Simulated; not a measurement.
# What PBE0 and CCSD(T) cost for C4H10BN

C4H10BN (SMILES [NH2+]=C1[BH2-]CCC1) has 16 atoms, and is taken here as neutral and with spin multiplicity 1. A run at the CCSD(T)/def2-SVP level (134 basis functions) finished in 17 s, on 2 threads of an Intel Xeon 6975P-C (Granite Rapids). Every run below took under a minute.

Neighbour distances include: C–N 1.32 Å, C–C 1.50 to 1.54 Å, B–C 1.57 to 1.64 Å, N–H 1.02 Å. Single points, run with an electronic-structure code. Each run used 2 threads of an Intel Xeon 6975P-C (Granite Rapids).

| Method | Basis | Energy (hartree) | Correlation energy (hartree) | HOMO–LUMO gap (eV) | Dipole (D) | Wall time | Notes |
| --- | --- | --- | --- | --- | --- | --- | --- |
| PBE0 | def2-SVPD (200 functions) | −237.57930 | – | 6.21 | 5.28 | 6.9 s | also forces |
| MP2 | def2-TZVPP (326 functions) | −237.48149 | −1.00102 | – | – | 13 s | 6 frozen orbitals |
| CCSD(T) | def2-SVP (134 functions) | −237.14304 | −0.92007 | – | – | 17 s | 6 frozen orbitals |

No ratio to PBE0/def2-SVPD is drawn for MP2/def2-TZVPP or CCSD(T)/def2-SVP, since the runs differ in settings.

The CCSD(T)/def2-SVP run was launched with `dft run input.yaml --threads 2 --pin off --max-ram 5220MiB --events-out events.jsonl --progress --plain --runs-dir runs`.

Times are wall-clock times, each measured once on a host shared with other jobs, which makes it rough. The program was a development build of December 2026, and later builds may differ in speed. Unless noted, its times include a search for a lower state from other starts. Results belong to these settings; their convergence is not shown here.
